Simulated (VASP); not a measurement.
Timings for Rb3TaS4: PBE and r²SCAN

The system is a periodic cell of composition Rb3TaS4. A run at the r²SCAN level (32 atoms, 3×3×3 k mesh) needed 4.0 min in VASP, on one NVIDIA H100 GPU and 4 MPI ranks on an AMD EPYC 7R13 (Zen 3).

Cell: 32 atoms, space group Pnma, edges of 9.648, 11.128 and 9.740 Å, angles of 90°, 32.68 Å³ per atom. Single points with forces, stress and field gradients, run with VASP 6.6.1. Settings: a 3×3×3 k mesh; no spin polarisation. Hardware for each run: one NVIDIA H100 GPU and 4 MPI ranks on an AMD EPYC 7R13 (Zen 3).

Method  Basis                          Gap (eV)  Pressure (GPa)  Largest force (eV/Å)  Wall time
PBE     PAW (Rb_sv, S, Ta_pv), 400 eV  2.87      0.9             0.195                 2.3 min
r²SCAN  PAW (Rb_sv, S, Ta_pv), 440 eV  3.21      0.0             0.014                 4.0 min

No cost ratio is given, since the runs differ in settings. The time of r²SCAN includes a first step with PBE, which took 1.8 min.

Each step of the r²SCAN run was launched with:
    mpirun -np 4 vasp_std > vasp.out

Each time is the wall time of a single run on a shared host, where other jobs can slow it. Other jobs may have used the GPU too. Gaps are read on the k mesh, which can miss the band edges. Results belong to these settings; their convergence is not shown here.
